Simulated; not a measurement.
CH3BSe: results and run times by method

CH3BSe has 6 atoms, and is taken here as neutral and with spin multiplicity 1. A run at the CCSD(T)/def2-TZVPP level (152 basis functions) took 25 s, on 2 threads of an Arm Neoverse V2. Every run below took under a minute.

Neighbour distances: B–Se 1.87 Å, B–C 1.38 Å, Se–H 1.47 Å, C–H 1.09 Å. Single points, computed with an electronic-structure code. Settings: def2-TZVPP (152 functions). Hardware for each run: 2 threads of an Arm Neoverse V2.

Method     Energy (hartree)  Correlation energy (hartree)  HOMO–LUMO gap (eV)  Wall time  Notes
PBE-D4     −2465.84710       –                             –                   1.4 s
r²SCAN-D4  −2466.24805       –                             –                   3.3 s
B3LYP-D4   −2466.35189       –                             –                   1.9 s
PBE0-D4    −2465.93244       –                             5.75                1.8 s
ωB97M-V    −2466.12975       –                             –                   6.5 s
CCSD(T)    −2464.70792       −0.57886                      –                   25 s       11 frozen orbitals

At the same numerical settings on the same kind of machine, r²SCAN-D4 took about 2.3 times as long as PBE-D4, ωB97M-V about 4.7 times and CCSD(T) about 18 times.

The CCSD(T) run was launched with:
    dft run in.yaml --threads 2 --pin off --events-out ev --progress --plain --max-ram 4352MiB

Each time is the wall time of a single run on a shared host, where other jobs can slow it. The times of the program are those of a development build of December 2026. Unless noted, its times include a search for a lower state from other starts. Results belong to these settings; their convergence is not shown here.
